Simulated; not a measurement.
# La2Co2I: results and run times by method

The system is a crystal of composition La2Co2I. A relaxation of cell and atoms at the r²SCAN level (10 atoms, 12×12×2 k mesh) needed 19 min, on 1 thread of an Arm Neoverse N1.

Starting cell: 10 atoms, space group P6_3/mmc, edges of 4.036, 4.036 and 17.932 Å, angles of 90°, 90° and 120°, 25.30 Å³ per atom. Relaxations of cell and atoms, run with an electronic-structure code. Settings: a 12×12×2 k mesh; no spin polarisation.
- PBE (plane waves to 420 eV with PAW): 5.4 min on 1 thread of an Arm Neoverse V1; relaxed volume 25.64 Å³/atom, no gap
- r²SCAN (plane waves to 500 eV with PAW): 19 min on 1 thread of an Arm Neoverse N1; relaxed volume 25.36 Å³/atom, no gap

No cost ratio is given, since the runs differ in hardware and settings.

The r²SCAN run was launched with `dft run input.yaml --threads 1 --pin off --max-ram 2560MiB --backend cpu --events-out ev --progress --plain --runs-dir out`.

Times are wall-clock times, each measured once on a shared host, where other jobs can slow it. The program was a development build of December 2026, and later builds may differ in speed. The results hold for the settings shown, and need not be converged.
